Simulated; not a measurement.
# The cost of calculations on Bi2S2O

The system is a crystal of composition Bi2S2O. A relaxation of cell and atoms at the r²SCAN+rVV10 level (5 atoms, 8×8×8 k mesh) finished in 2.1 min, on 2 threads of an Arm Neoverse V1.

Starting cell: 5 atoms, space group R-3m, edges of 9.023 Å, angles of 24.5°, 22.22 Å³ per atom. Relaxation of cell and atoms, computed with an electronic-structure code. Further output: fields on a grid. Settings: plane waves to 500 eV with PAW; an 8×8×8 k mesh; no spin polarisation. r²SCAN+rVV10 took 2.1 min on 2 threads of an Arm Neoverse V1. Result: relaxed volume 22.51 Å³/atom, gap 0.54 eV.

Starting cell: 5 atoms, space group R-3m, edges of 9.351 Å, angles of 23°, 21.97 Å³ per atom. Relaxation of cell and atoms, computed with an electronic-structure code. Settings: plane waves to 420 eV with PAW; a 6×6×6 k mesh; no spin polarisation. PBEsol took 26 s on 2 threads of an Arm Neoverse V1. Result: relaxed volume 22.22 Å³/atom, gap 0.19 eV.

The r²SCAN+rVV10 run was launched with `dft run input.yaml --threads 2 --pin off --max-ram 2211MiB --backend cpu --events-out ev --progress --plain --runs-dir out`.

Each time is the wall time of a single run on a host shared with other jobs, which makes it rough. The program was a development build of December 2026, and later builds may differ in speed. Gaps are read on the k mesh, which can miss the band edges. Results belong to these settings; their convergence is not shown here.
